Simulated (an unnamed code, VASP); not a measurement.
How long does HSE06 take for Rb12Cl12?

The system is a slab of composition Rb12Cl12. A run at the HSE06 level (24 atoms, 4×3×1 k mesh) needed 35 s in the unnamed code, on one NVIDIA GB300 GPU and 8 threads of an Arm Neoverse V2.

Cell: 24 atoms, edges of 4.629, 6.547 and 38.460 Å, angles of 90°. Single point with forces, populations and analysis of states, computed with the unnamed code. Settings: plane waves to 420 eV with PAW; a 4×3×1 k mesh; no spin polarisation. HSE06 took 35 s on one NVIDIA GB300 GPU and 8 threads of an Arm Neoverse V2. Result: gap 5.54 eV, largest force 0.131 eV/Å.

Another structure of this composition: 24 atoms, edges of 4.653, 6.580 and 43.590 Å, angles of 90°. Single point with forces and stress, run with VASP 6.6.1. Settings: plane waves to 520 eV with PAW (Cl, Rb_sv); a 6×4×1 k mesh; no spin polarisation; PBEsol. Result: gap 4.32 eV, largest force 0.008 eV/Å.

The HSE06 run was launched with:
    dft run in.yaml --threads 8 --pin off --max-ram 118750MiB --runs-dir r --events-out ev --progress --plain --backend cuda --devices 0,

Each time is the wall time of a single run on a host shared with other jobs, which makes it rough. Other jobs may have used the GPU too. The times of the unnamed code are those of a development build of December 2026. Gaps lie between the cell's highest filled and lowest empty level on the k mesh. The results hold for the settings shown, and need not be converged.
